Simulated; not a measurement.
# How long does HSE06 take for Al48N47Cl?

The system is a supercell of composition Al48N47Cl. A run at the HSE06 level (96 atoms, 1×1×1 shifted k mesh) took 38 s, on one NVIDIA H100 GPU and 4 threads of an AMD EPYC 7R13 (Zen 3). Every run below took under a minute.

Cell: 96 atoms, edges of 9.341, 10.787 and 9.967 Å, angles of 90°, 10.46 Å³ per atom. Single points with forces, populations and analysis of states, computed with an electronic-structure code. Settings: a 1×1×1 shifted k mesh; no spin polarisation; symmetry off. Each one ran with one NVIDIA H100 GPU and 4 threads of an AMD EPYC 7R13 (Zen 3).

| Method | Basis | Gap (eV) | Largest force (eV/Å) | Wall time |
| --- | --- | --- | --- | --- |
| r²SCAN | PAW, 500 eV | 1.13 | 0.345 | 7.1 s |
| HSE06 | PAW, 420 eV | 1.56 | 0.407 | 38 s |

No cost ratio is given, since the runs differ in settings.

The HSE06 run was launched with `dft run in.yaml --threads 4 --pin off --max-ram 42750MiB --runs-dir r --events-out ev --progress --plain --backend cuda --devices 0, --max-vram 37GiB`.

Times are wall-clock times, each measured once on a host shared with other jobs, which makes it rough. Other jobs may have used the GPU too. The program was a development build of December 2026, and later builds may differ in speed. Gaps lie between the cell's highest filled and lowest empty level on the k mesh. Results belong to these settings; their convergence is not shown here.
